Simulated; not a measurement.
# Al48N47H at 3 levels of theory: results, times and hardware

The system is a supercell of composition Al48N47H with a charge of +1 per cell. A run at the HSE06 level (96 atoms, 1×1×1 shifted k mesh) needed 52 s, on one NVIDIA H100 GPU and 4 threads of an AMD EPYC 7R13 (Zen 3), building on an earlier run.

Cell: 96 atoms, edges of 10.843, 10.843 and 10.036 Å, angles of 90°, 90° and 120°, 10.65 Å³ per atom. Single points with forces, run with an electronic-structure code. Settings: spin-polarised; total moment held. Hardware for each run: one NVIDIA H100 GPU and 4 threads of an AMD EPYC 7R13 (Zen 3).
- PBE (plane waves to 420 eV with PAW; 2×2×2 shifted mesh; started from an earlier run; also populations, field gradients and analysis of states): 31 s; gap 1.03 eV, largest force 0.034 eV/Å, net moment 1.00 μB
- r²SCAN (plane waves to 500 eV with PAW; 1×1×1 shifted mesh): 14 s; gap 1.69 eV, largest force 0.203 eV/Å, net moment 1.00 μB
- HSE06 (plane waves to 420 eV with PAW; 1×1×1 shifted mesh; started from an earlier run; also populations, field gradients and analysis of states): 52 s; gap 2.00 eV, largest force 0.269 eV/Å, net moment 1.00 μB

No ratio to PBE is drawn for r²SCAN or HSE06, since the runs differ in settings.

Each time is the wall time of a single run on a shared host, where other jobs can slow it. Other jobs may have used the GPU too. The times of the program are those of a development build of December 2026. With spin, its times can include a search for a lower state. Gaps lie between the cell's highest filled and lowest empty level on the k mesh. The results hold for the settings shown, and need not be converged.
